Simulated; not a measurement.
# How long does CCSD(T) take for C2H2BLi?

C2H2BLi (SMILES [Li][C]=C=[BH2-]) has 6 atoms, and is taken here with a charge of −1 and with spin multiplicity 2. A run at the CCSD(T)/def2-SVPD level (88 basis functions) needed 17 s, on 2 threads of an Intel Xeon at 2.5 GHz (Skylake/Cascade Lake). Every run below took under a minute.

Neighbour distances: C–C 1.25 Å, B–C 1.48 Å, Li–C 2.01 Å, B–H 1.22 Å. Single points, run with an electronic-structure code. Settings: unrestricted. Each one ran with 2 threads of an Intel Xeon at 2.5 GHz (Skylake/Cascade Lake).

| Method | Basis | Energy (hartree) | Correlation energy (hartree) | Wall time | Notes |
| --- | --- | --- | --- | --- | --- |
| PBE0 | def2-TZVPD (146 functions) | −109.61306 | – | 11 s | also forces |
| MP2 | def2-TZVPPD (167 functions) | −109.46472 | −0.43793 | 15 s | 3 frozen orbitals |
| CCSD(T) | def2-SVPD (88 functions) | −109.30587 | −0.39668 | 17 s | 3 frozen orbitals |

No ratio to PBE0/def2-TZVPD is drawn for MP2/def2-TZVPPD or CCSD(T)/def2-SVPD, since the runs differ in settings. The highest filled level lies above zero in at least one run, where the extra charge is then held only by the finite basis.

The CCSD(T)/def2-SVPD run was launched with `dft run input.yaml --threads 2 --pin off --max-ram 4350MiB --events-out events.jsonl --progress --plain --runs-dir runs`.

Times are wall-clock times, each measured once on a shared host, where other jobs can slow it. The program was a development build of December 2026, and later builds may differ in speed. Unless noted, its times include a search for a lower state from other starts. The results hold for the settings shown, and need not be converged.
